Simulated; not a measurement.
Timings for GeSiH6S: LDA, CCSD(T) and more

GeSiH6S (SMILES S[SiH2][GeH3]) has 9 atoms, and is taken here as neutral and with spin multiplicity 1. A run at the CCSD(T)/def2-TZVPP level (216 basis functions) needed 3.4 min, on 2 threads of an Arm Neoverse N1. Every run below took under five minutes.

Neighbour distances include: Ge–Si 2.38 Å, Si–S 2.14 Å, Ge–H 1.54 Å, S–H 1.34 Å. Single points, run with an electronic-structure code. Each one ran with 2 threads of an Arm Neoverse N1.

Method      Basis                       Energy (hartree)  Correlation energy (hartree)  HOMO–LUMO gap (eV)  Dipole (D)  Wall time  Notes
LDA         def2-TZVPP (216 functions)  −2762.59280       –                             4.96                –           2.8 s
BLYP-D4     def2-TZVPP (216 functions)  −2768.38910       –                             5.07                –           4.9 s
B97M-V      def2-TZVPP (216 functions)  −2767.78000       –                             5.64                –           22 s
r²SCAN-D4   def2-TZVPP (216 functions)  −2768.27648       –                             5.63                0.90        13 s       also forces
HSE06-D4    def2-TZVPP (216 functions)  −2767.80414       –                             6.29                –           9.0 s
PBE0-D4     def2-TZVPP (216 functions)  −2767.81881       –                             7.06                –           8.5 s
r²SCAN0-D4  def2-TZVPP (216 functions)  −2768.25104       –                             7.39                –           13 s
B2PLYP      def2-TZVPP (216 functions)  −2767.71390       –                             –                   –           13 s       19 frozen orbitals
MP2         cc-pVTZ (195 functions)     −2765.92993       −0.51138                      –                   –           3.4 s      19 frozen orbitals; density fitting
RPA@PBE     def2-TZVPP (216 functions)  −2766.31642       −1.00423                      –                   –           10 s       19 frozen orbitals
CCSD(T)     def2-TZVPP (216 functions)  −2766.01727       −0.64586                      –                   –           3.4 min    19 frozen orbitals

On like hardware and at like settings, B2PLYP/def2-TZVPP took about 4.5 times as long as LDA/def2-TZVPP, RPA@PBE/def2-TZVPP about 3.6 times and CCSD(T)/def2-TZVPP about 73 times. No ratio to LDA/def2-TZVPP is drawn for r²SCAN-D4/def2-TZVPP or MP2/cc-pVTZ, since the runs differ in settings.

The CCSD(T)/def2-TZVPP run was launched with:
    dft run in.yaml --threads 2 --pin off --events-out ev --progress --plain --max-ram 4352MiB

Each time is the wall time of a single run on a shared host, where other jobs can slow it. The times of the program are those of a development build of December 2026. Unless noted, its times include a search for a lower state from other starts. The results hold for the settings shown, and need not be converged.
